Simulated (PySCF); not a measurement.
The cost of calculations on C2H2BeN2

C2H2BeN2 has 7 atoms, and is taken here with a charge of +2 and with spin multiplicity 1. A run at the B3LYP-D3(BJ)/def2-SV(P) level (69 basis functions) took 4.3 s in PySCF, on 1 thread of an Intel Xeon at 2.5 GHz.

Neighbour distances include: C–N 1.17 to 1.32 Å, C–C 1.40 Å, Be–N 1.59 Å, N–H 1.04 Å. Single points, run with PySCF 2.14.0 (with in-house routines). Settings: density fitting. Each run used 1 thread of an Intel Xeon at 2.5 GHz.

Method        Basis                      Energy (hartree)  HOMO–LUMO gap (eV)  Wall time
B3LYP-D3(BJ)  def2-SV(P) (69 functions)  −200.64631        3.53                4.3 s
M06-2X        pcseg-2 (163 functions)    −200.79425        5.71                26 s
ωB97X-D3(BJ)  def2-TZVP (155 functions)  −200.93779        8.63                13 s

No ratio to B3LYP-D3(BJ)/def2-SV(P) is drawn for M06-2X/pcseg-2 or ωB97X-D3(BJ)/def2-TZVP, since the runs differ in settings.

Each time is the wall time of a single run on a shared host, where other jobs can slow it. Results belong to these settings; their convergence is not shown here.
